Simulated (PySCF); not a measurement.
# Timings for C4H6F2Se: KT2 and PBE0

C4H6F2Se (SMILES FC(F)C1CC[Se]1) has 13 atoms, and is taken here as neutral and with spin multiplicity 1. A TDDFT calculation at the PBE0/def2-SVPD level (215 basis functions) took 56 s in PySCF, on 1 thread of an Arm Neoverse N1. Every run below took under a minute.

Neighbour distances: C–Se 1.99 Å, C–F 1.35 to 1.36 Å, C–C 1.51 to 1.53 Å, C–H 1.09 to 1.10 Å. TDDFT calculations with polarisability, run with PySCF 2.14.0 (with in-house routines). Settings: def2-SVPD (215 functions); density fitting. Hardware for each run: 1 thread of an Arm Neoverse N1.
- KT2 (1 singlet and 5 triplets): 59 s; lowest singlet excitation 3.65 eV, HOMO–LUMO gap 3.45 eV
- PBE0 (6 singlets and 2 triplets): 56 s; lowest singlet excitation 3.88 eV, HOMO–LUMO gap 5.55 eV

No cost ratio is given, since the runs differ in settings.

Times are wall-clock times, each measured once on a host shared with other jobs, which makes it rough. The results hold for the settings shown, and need not be converged.
